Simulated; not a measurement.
# How long does CCSD(T) take for Sn5H2?

Sn5H2 has 7 atoms, and is taken here as neutral and with spin multiplicity 1. A run at the CCSD(T)/def2-SVP level (140 basis functions) took 1.7 min, on 4 threads of an Arm Neoverse V1, building on an earlier run. Every run below took under five minutes.

Neighbour distances: Sn–Sn 2.82 to 3.11 Å, Sn–H 1.82 to 2.01 Å. Single points, computed with an electronic-structure code. Settings: no search from other starts; core potential; started from an earlier run. Hardware for each run: 4 threads of an Arm Neoverse V1.

| Method | Basis | Energy (hartree) | Correlation energy (hartree) | HOMO–LUMO gap (eV) | Dipole (D) | Wall time | Notes |
| --- | --- | --- | --- | --- | --- | --- | --- |
| LDA | def2-TZVP (262 functions) | −1071.18502 | – | 0.95 | – | 2.8 s |  |
| PBE-D4 | def2-TZVP (262 functions) | −1072.85609 | – | 0.99 | 1.56 | 6.0 s | also forces |
| r²SCAN-D4 | def2-TZVP (262 functions) | −1073.24015 | – | 1.16 | – | 12 s |  |
| HSE06-D4 | def2-TZVP (262 functions) | −1072.87207 | – | 1.52 | – | 12 s |  |
| PBE0-D4 | def2-TZVP (262 functions) | −1072.87747 | – | 2.21 | – | 12 s |  |
| r²SCAN0-D4 | def2-TZVP (262 functions) | −1073.09121 | – | 2.31 | – | 18 s |  |
| MP2 | def2-TZVP (262 functions) | −1069.59903 | −1.61112 | – | – | 17 s | 20 frozen orbitals |
| CCSD(T) | def2-SVP (140 functions) | −1068.54673 | −0.58981 | – | – | 1.7 min | 20 frozen orbitals |

No ratio to PBE-D4/def2-TZVP is drawn for the higher levels, since the runs differ in settings.

The CCSD(T)/def2-SVP run was launched with `dft run in.yaml --threads 4 --pin off --events-out ev --progress --plain --max-ram 4787MiB`.

Times are wall-clock times, each measured once on a shared host, where other jobs can slow it. The program was a development build of December 2026, and later builds may differ in speed. Results belong to these settings; their convergence is not shown here.
